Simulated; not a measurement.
# How long does HSE06 take for Ba8MgZr8O24?

The system is a supercell of composition Ba8MgZr8O24 with a charge of +1 per cell. A run at the HSE06 level (41 atoms, 1×1×1 shifted k mesh) finished in 16 s, on one NVIDIA GB200 GPU and 8 threads of an Arm Neoverse V2. Every run below took under a minute.

Cell: 41 atoms, edges of 8.362 Å, angles of 90°, 14.26 Å³ per atom. Single points with forces, populations and analysis of states, run with an electronic-structure code. Settings: a 1×1×1 shifted k mesh; spin-polarised; symmetry off. Each run used one NVIDIA GB200 GPU and 8 threads of an Arm Neoverse V2.
- r²SCAN (plane waves to 500 eV with PAW): 4.1 s; gap 0.23 eV, largest force 0.326 eV/Å, net moment 1.00 μB
- HSE06 (plane waves to 420 eV with PAW): 16 s; gap 0.49 eV, largest force 0.155 eV/Å, net moment 1.00 μB

No cost ratio is given, since the runs differ in settings. At one k point in this cell, the results of HSE06 may be off.

The HSE06 run was launched with `dft run in.yaml --threads 8 --pin off --max-ram 118750MiB --runs-dir r --events-out ev --progress --plain --backend cuda --devices 0, --max-vram 170GiB`.

Times are wall-clock times, each measured once on a shared host, where other jobs can slow it. Other jobs may have used the GPU too. The program was a development build of December 2026, and later builds may differ in speed. With spin, its times can include a search for a lower state. Gaps lie between the cell's highest filled and lowest empty level on the k mesh. The 1×1×1 mesh is coarse, and a denser one would cost more. The results hold for the settings shown, and need not be converged.
